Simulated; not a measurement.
# How long does CCSD(T) take for C5H8BN?

C5H8BN (SMILES CC1=CC=CB1N) has 15 atoms, and is taken here as neutral and with spin multiplicity 1. A run at the CCSD(T)/def2-SVP level (138 basis functions) took 14 s, on 2 threads of an Intel Xeon 6975P-C (Granite Rapids). Every run below took under a minute.

Neighbour distances include: C–C 1.35 to 1.50 Å, B–N 1.39 Å, B–C 1.58 to 1.60 Å, N–H 1.01 Å. Single points, computed with an electronic-structure code. Hardware for each run: 2 threads of an Intel Xeon 6975P-C (Granite Rapids).

| Method | Basis | Energy (hartree) | Correlation energy (hartree) | Wall time | Notes |
| --- | --- | --- | --- | --- | --- |
| MP2 | def2-TZVPP (329 functions) | −274.35532 | −1.10812 | 9.3 s | 7 frozen orbitals |
| CCSD(T) | def2-SVP (138 functions) | −273.95600 | −1.00880 | 14 s | 7 frozen orbitals |

No cost ratio is given, since the runs differ in settings.

Another geometry was used too. Neighbour distances include: C–C 1.34 to 1.49 Å, B–N 1.38 Å, B–C 1.58 to 1.59 Å, N–H 1.01 Å. Single point, run with an electronic-structure code. Settings: def2-SVP (138 functions); no search from other starts. r²SCAN-D4 took 1.7 s on 2 threads of an Intel Xeon 6975P-C (Granite Rapids). Result: energy −274.59041 hartree, HOMO–LUMO gap 2.62 eV.

The CCSD(T)/def2-SVP run was launched with `dft run input.yaml --threads 2 --pin off --max-ram 5220MiB --events-out events.jsonl --progress --plain --runs-dir runs`.

Each time is the wall time of a single run on a shared host, where other jobs can slow it. The times of the program are those of a development build of December 2026. Unless noted, its times include a search for a lower state from other starts. Results belong to these settings; their convergence is not shown here.
